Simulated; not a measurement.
# TiB62N64 at 2 levels of theory: results, times and hardware

The system is a supercell of composition TiB62N64 with a charge of −2 per cell. A run at the HSE06 level (127 atoms, 1×1×1 shifted k mesh) took 24 s, on one NVIDIA H100 GPU and 4 threads of an AMD EPYC 7R13 (Zen 3). Every run below took under a minute.

Cell: 127 atoms, edges of 9.953, 9.953 and 12.991 Å, angles of 90°, 90° and 120°, 8.78 Å³ per atom. Single points with forces, computed with an electronic-structure code. Settings: a 1×1×1 shifted k mesh; no spin polarisation. Hardware for each run: one NVIDIA H100 GPU and 4 threads of an AMD EPYC 7R13 (Zen 3).

| Method | Basis | Gap (eV) | Largest force (eV/Å) | Wall time |
| --- | --- | --- | --- | --- |
| r²SCAN | PAW (an earlier set), 500 eV | 1.33 | 0.323 | 4.1 s |
| HSE06 | PAW (an earlier set), 420 eV | 2.31 | 0.813 | 24 s |

No cost ratio is given, since the runs differ in settings.

Times are wall-clock times, each measured once on a shared host, where other jobs can slow it. Other jobs may have used the GPU too. The program was a development build of December 2026, and later builds may differ in speed. Gaps lie between the cell's highest filled and lowest empty level on the k mesh. The 1×1×1 mesh is coarse, and a denser one would cost more. The results hold for the settings shown, and need not be converged.
